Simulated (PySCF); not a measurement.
# How long does PBE0 take for C5H8N2O2?

C5H8N2O2 (SMILES COc1ncoc1CN) has 17 atoms, and is taken here as neutral and with spin multiplicity 1. An NMR calculation at the PBE0/pcSseg-1 level (193 basis functions) took 36 s in PySCF, on 1 thread of an Arm Neoverse V1. Every run below took under a minute.

Neighbour distances include: C–O 1.33 to 1.42 Å, C–N 1.30 to 1.45 Å, C–C 1.37 to 1.50 Å, N–H 1.01 to 1.02 Å. NMR calculations, run with PySCF 2.14.0 (with in-house routines). Settings: density fitting. Hardware for each run: 1 thread of an Arm Neoverse V1.

| Method | Basis | Mean C shielding (ppm) | Mean H shielding (ppm) | HOMO–LUMO gap (eV) | Wall time | Notes |
| --- | --- | --- | --- | --- | --- | --- |
| BLYP | def2-SVP (166 functions) | 87.2 | 28.22 | 3.98 | 22 s | continuum solvent, tetrahydrofuran |
| PBE0 | pcSseg-1 (193 functions) | 77.4 | 27.95 | 6.11 | 36 s | also field gradients |

No cost ratio is given, since the runs differ in settings.

Each time is the wall time of a single run on a host shared with other jobs, which makes it rough. Results belong to these settings; their convergence is not shown here.
